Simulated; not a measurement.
# Mg24CF47: results and run times by method

The system is a supercell of composition Mg24CF47. A run at the HSE06 level (72 atoms, 1×1×1 shifted k mesh) needed 37 s, on one NVIDIA GB200 GPU and 8 threads of an Arm Neoverse V2. Every run below took under a minute.

Cell: 72 atoms, edges of 9.277, 9.277 and 9.187 Å, angles of 90°, 10.98 Å³ per atom. Single point with forces, populations and analysis of states, computed with an electronic-structure code. Settings: plane waves to 420 eV with PAW; a 1×1×1 shifted k mesh; spin-polarised; symmetry off; total moment held. HSE06 took 37 s on one NVIDIA GB200 GPU and 8 threads of an Arm Neoverse V2. Result: gap 3.47 eV, largest force 0.086 eV/Å, net moment 1.00 μB.

Starting cell: 72 atoms, edges of 9.277, 9.277 and 9.187 Å, angles of 90°, 10.98 Å³ per atom. Its atoms' positions may differ from those above. Relaxation of the atoms, computed with an electronic-structure code. Further output: populations. Settings: plane waves to 420 eV with PAW; a 1×1×1 shifted k mesh; spin-polarised; symmetry off. PBEsol took 3.9 s on one NVIDIA GB200 GPU and 8 threads of an Arm Neoverse V2. Result: gap 1.57 eV, net moment 3.00 μB.

The HSE06 run was launched with `dft run in.yaml --threads 8 --pin off --max-ram 118750MiB --runs-dir r --events-out ev --progress --plain --backend cuda --devices 0, --max-vram 170GiB`.

Each time is the wall time of a single run on a host shared with other jobs, which makes it rough. Other jobs may have used the GPU too. The times of the program are those of a development build of December 2026. With spin, its times can include a search for a lower state. Gaps lie between the cell's highest filled and lowest empty level on the k mesh. The results hold for the settings shown, and need not be converged.
